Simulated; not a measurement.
# C9H24SiSn at 3 levels of theory: results, times and hardware

C9H24SiSn has 35 atoms, and is taken here as neutral and with spin multiplicity 3, which need not be its ground state. A run at the PBE0-D4/def2-SVP level (290 basis functions) took 52 s, on 4 threads of an AMD EPYC 7B13 (Zen 3). Every run below took under a minute.

Neighbour distances include: Sn–Si 2.60 Å, Sn–C 2.20 Å, Si–C 1.90 Å, C–C 1.53 Å. Single points, run with an electronic-structure code. Settings: def2-SVP (290 functions); unrestricted; no search from other starts; core potential. Each one ran with 4 threads of an AMD EPYC 7B13 (Zen 3).

| Method | Energy (hartree) | Wall time | Notes |
| --- | --- | --- | --- |
| PBE-D4 | −860.03565 | 30 s | started from an earlier run |
| r²SCAN-D4 | −860.50831 | 52 s | started from an earlier run |
| PBE0-D4 | −860.14729 | 52 s |  |

No ratio to PBE-D4 is drawn for r²SCAN-D4 or PBE0-D4, because of different settings or a start from an earlier run.

The PBE0-D4 run was launched with `dft run in.yaml --threads 4 --pin off --events-out ev --progress --plain --max-ram 6963MiB`.

Each time is the wall time of a single run on a shared host, where other jobs can slow it. The times of the program are those of a development build of December 2026. Results belong to these settings; their convergence is not shown here.
